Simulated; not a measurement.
# What PBE and PBE0 cost for S4

S4 has 4 atoms, and is taken here as neutral and with spin multiplicity 3, which need not be its ground state. A run at the PBE0-D4/def2-TZVP level (148 basis functions) took 8.0 s, on 4 threads of an Arm Neoverse V1.

Neighbour distances: S–S 2.08 Å. Single points, computed with an electronic-structure code. Settings: def2-TZVP (148 functions); unrestricted; no search from other starts. Each one ran with 4 threads of an Arm Neoverse V1.

| Method | Energy (hartree) | Wall time | Notes |
| --- | --- | --- | --- |
| PBE-D4 | −1592.11637 | 4.1 s | started from an earlier run |
| r²SCAN-D4 | −1592.66633 | 11 s | started from an earlier run |
| PBE0-D4 | −1592.21981 | 8.0 s |  |

No ratio to PBE-D4 is drawn for r²SCAN-D4 or PBE0-D4, because of different settings or a start from an earlier run.

The PBE0-D4 run was launched with `dft run in.yaml --threads 4 --pin off --events-out ev --progress --plain --max-ram 3916MiB`.

Times are wall-clock times, each measured once on a shared host, where other jobs can slow it. The program was a development build of December 2026, and later builds may differ in speed. The results hold for the settings shown, and need not be converged.
